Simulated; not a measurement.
# What r²SCAN and CCSD(T) cost for CH5BSb

CH5BSb (SMILES [BH+][CH2][SbH2]) has 8 atoms, and is taken here with a charge of +1 and with spin multiplicity 1. A run at the CCSD(T)/def2-TZVP level (142 basis functions) needed 69 s, on 1 thread of an Intel Xeon at 2.5 GHz (Skylake/Cascade Lake).

Neighbour distances include: C–Sb 2.46 Å, B–C 1.41 Å, Sb–H 1.70 Å, C–H 1.09 Å. Single points, computed with an electronic-structure code. Each run used 1 thread of an Intel Xeon at 2.5 GHz (Skylake/Cascade Lake).
- r²SCAN-D4 (def2-SVP, 79 functions; no search from other starts; core potential): 3.9 s; energy −305.86191 hartree
- HF (STO-3G, 42 functions): 1.2 s; energy −6315.78198 hartree

No ratio is drawn from the two times, since the runs differ in settings.

Another geometry was used too. Neighbour distances include: C–Sb 2.39 Å, B–C 1.44 Å, Sb–H 1.74 Å, C–H 1.11 Å. Single point, computed with an electronic-structure code. Settings: def2-TZVP (142 functions); core potential. CCSD(T) (6 frozen orbitals) took 69 s on 1 thread of an Intel Xeon at 2.5 GHz (Skylake/Cascade Lake). Result: energy −305.06933 hartree, correlation energy −0.63364 hartree.

The CCSD(T)/def2-TZVP run was launched with `dft run input.yaml --threads 1 --pin off --max-ram 2610MiB --events-out events.jsonl --progress --plain --runs-dir runs`.

Each time is the wall time of a single run on a host shared with other jobs, which makes it rough. The times of the program are those of a development build of December 2026. Unless noted, its times include a search for a lower state from other starts. The results hold for the settings shown, and need not be converged.
